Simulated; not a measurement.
# The cost of calculations on C5H6N2O2

C5H6N2O2 (SMILES COc1ccn(C=O)n1) has 15 atoms, and is taken here as neutral and with spin multiplicity 1. A run at the CCSD(T)/def2-SVP level (156 basis functions) finished in 2.7 min, on 2 threads of an Arm Neoverse V1. Every run below took under five minutes.

Neighbour distances include: C–O 1.20 to 1.41 Å, N–N 1.35 Å, C–N 1.31 to 1.39 Å, C–C 1.37 to 1.43 Å. Single points, run with an electronic-structure code. Hardware for each run: 2 threads of an Arm Neoverse V1.
- PBE0 (def2-SVPD, 234 functions; also forces): 17 s; energy −453.25495 hartree, HOMO–LUMO gap 5.75 eV, dipole 2.46 D
- MP2 (def2-TZVPP, 363 functions; 9 frozen orbitals): 27 s; energy −453.25173 hartree, correlation energy −1.65106 hartree
- CCSD(T) (def2-SVP, 156 functions; 9 frozen orbitals): 2.7 min; energy −452.50993 hartree, correlation energy −1.42985 hartree

No ratio to PBE0/def2-SVPD is drawn for MP2/def2-TZVPP or CCSD(T)/def2-SVP, since the runs differ in settings.

Another geometry was used too. Neighbour distances include: C–O 1.20 to 1.42 Å, N–N 1.36 Å, C–N 1.31 to 1.37 Å, C–C 1.36 to 1.43 Å. Single point, run with an electronic-structure code. Settings: def2-SVP (156 functions); no search from other starts. r²SCAN-D4 took 5.1 s on 2 threads of an Arm Neoverse V1. Result: energy −453.48682 hartree, HOMO–LUMO gap 4.11 eV.

The CCSD(T)/def2-SVP run was launched with `dft run input.yaml --threads 2 --pin off --max-ram 5220MiB --events-out events.jsonl --progress --plain --runs-dir runs`.

Each time is the wall time of a single run on a host shared with other jobs, which makes it rough. The times of the program are those of a development build of December 2026. Unless noted, its times include a search for a lower state from other starts. The results hold for the settings shown, and need not be converged.
